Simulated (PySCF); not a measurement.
# What mPW1PW91 and PBE0 cost for C7H6N

C7H6N (SMILES C#Cc1[n-]ccc1C) has 14 atoms, and is taken here with a charge of −1 and with spin multiplicity 1. An NMR calculation at the PBE0/pcSseg-1 level (166 basis functions) took 15 s in PySCF, on 1 thread of an Arm Neoverse V2. Every run below took under a minute.

Neighbour distances: C–N 1.34 to 1.36 Å, C–C 1.21 to 1.50 Å, C–H 1.05 to 1.10 Å. NMR calculations, computed with PySCF 2.14.0 (with in-house routines). Settings: density fitting. Each one ran with 1 thread of an Arm Neoverse V2.

| Method | Basis | Mean C shielding (ppm) | Mean H shielding (ppm) | HOMO–LUMO gap (eV) | Wall time | Notes |
| --- | --- | --- | --- | --- | --- | --- |
| PBE0 | pcSseg-1 (166 functions) | 91.4 | 28.12 | 5.71 | 15 s | also field gradients |
| mPW1PW91 | cc-pVDZ (142 functions) | 107.6 | 28.35 | 5.75 | 12 s |  |

No ratio is drawn from the two times, since the runs differ in settings.

Each time is the wall time of a single run on a host shared with other jobs, which makes it rough. The results hold for the settings shown, and need not be converged.
